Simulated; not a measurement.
# Timings for AlNH8O2: PBE, CCSD(T) and more

AlNH8O2 has 12 atoms, and is taken here as neutral and with spin multiplicity 1. A run at the CCSD(T)/def2-TZVPP level (247 basis functions) needed 30 s, on 4 threads of an AMD EPYC 9R45 (Zen 5). Every run below took under a minute.

Neighbour distances include: Al–O 1.89 Å, Al–N 1.91 Å, Al–H 1.59 to 1.60 Å, O–H 0.96 to 1.12 Å. No bond of normal length joins AlNH6O and H2O, which come within 1.31 Å. The geometry comes from a search for a transition state. Single points, computed with an electronic-structure code. Hardware for each run: 4 threads of an AMD EPYC 9R45 (Zen 5).

| Method | Basis | Energy (hartree) | Correlation energy (hartree) | HOMO–LUMO gap (eV) | Wall time | Notes |
| --- | --- | --- | --- | --- | --- | --- |
| BLYP-D4 | def2-TZVPP (247 functions) | −452.58225 | – | – | 0.70 s |  |
| PBE-D4 | def2-TZVPP (247 functions) | −452.25254 | – | – | 0.70 s |  |
| B97M-V | def2-TZVPP (247 functions) | −452.50414 | – | – | 1.9 s |  |
| r²SCAN-D4 | def2-TZVPP (247 functions) | −452.48964 | – | – | 1.1 s |  |
| HF | STO-3G (32 functions) | −445.12306 | – | – | 0.10 s |  |
| B3LYP-D4 | def2-TZVPP (247 functions) | −452.66535 | – | – | 0.85 s |  |
| PBE0-D4 | def2-TZVPP (247 functions) | −452.28005 | – | 7.90 | 0.95 s |  |
| ωB97M-V | def2-TZVPP (247 functions) | −452.51367 | – | – | 2.0 s |  |
| PBE-QIDH | def2-TZVPP (247 functions) | −452.16380 | – | – | 1.6 s | 8 frozen orbitals |
| MP2 | def2-QZVPP (481 functions) | −451.84544 | −0.92318 | – | 6.5 s | 8 frozen orbitals |
| RPA@PBE | def2-TZVPP (247 functions) | −452.23003 | −1.37542 | – | 1.8 s | 8 frozen orbitals |
| CCSD(T) | def2-TZVPP (247 functions) | −451.82206 | −0.91722 | – | 30 s | 8 frozen orbitals |

At the same numerical settings on the same kind of machine, PBE-QIDH/def2-TZVPP took about 0.89 times as long as B97M-V/def2-TZVPP, RPA@PBE/def2-TZVPP about as long and CCSD(T)/def2-TZVPP about 16 times. A ratio under one can come from fewer iterations or a quieter host. No ratio to B97M-V/def2-TZVPP is drawn for B3LYP-D4/def2-TZVPP, PBE0-D4/def2-TZVPP or MP2/def2-QZVPP, because of different settings or a very short run.

The CCSD(T)/def2-TZVPP run was launched with `dft run in.yaml --threads 4 --pin off --events-out ev --progress --plain --max-ram 9574MiB`.

Times are wall-clock times, each measured once on a host shared with other jobs, which makes it rough. The program was a development build of December 2026, and later builds may differ in speed. Unless noted, its times include a search for a lower state from other starts. The results hold for the settings shown, and need not be converged.
